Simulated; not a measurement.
# How long does r²SCAN take for Si3H2Cl?

Si3H2Cl (SMILES [SiH2][Si]#[Si]Cl) has 6 atoms, and is taken here as neutral and with spin multiplicity 2. A run at the r²SCAN-D4/def2-SVP level (82 basis functions) took 17 s, on 1 thread of an Intel Xeon at 2.5 GHz (Skylake/Cascade Lake). Every run below took under a minute.

Neighbour distances: Si–Cl 2.18 Å, Si–Si 2.21 to 2.22 Å, Si–H 1.48 to 1.49 Å. Single points, computed with an electronic-structure code. Settings: unrestricted. Each one ran with 1 thread of an Intel Xeon at 2.5 GHz (Skylake/Cascade Lake).

| Method | Basis | Energy (hartree) | Wall time | Notes |
| --- | --- | --- | --- | --- |
| r²SCAN-D4 | def2-SVP (82 functions) | −1329.26533 | 17 s | no search from other starts |
| HF | STO-3G (38 functions) | −1312.43278 | 18 s |  |

No cost ratio is given, since the runs differ in settings. ⟨S²⟩ of the unrestricted determinant reaches 1.60, against 0.75 for a pure spin state. A busy host probably lengthened the run of HF/STO-3G.

The r²SCAN-D4/def2-SVP run was launched with `dft run input.yaml --threads 1 --pin off --max-ram 2610MiB --events-out events.jsonl --progress --plain --runs-dir runs`.

Each time is the wall time of a single run on a host shared with other jobs, which makes it rough. The program was a development build of December 2026, and later builds may differ in speed. Unless noted, its times include a search for a lower state from other starts. The results hold for the settings shown, and need not be converged.
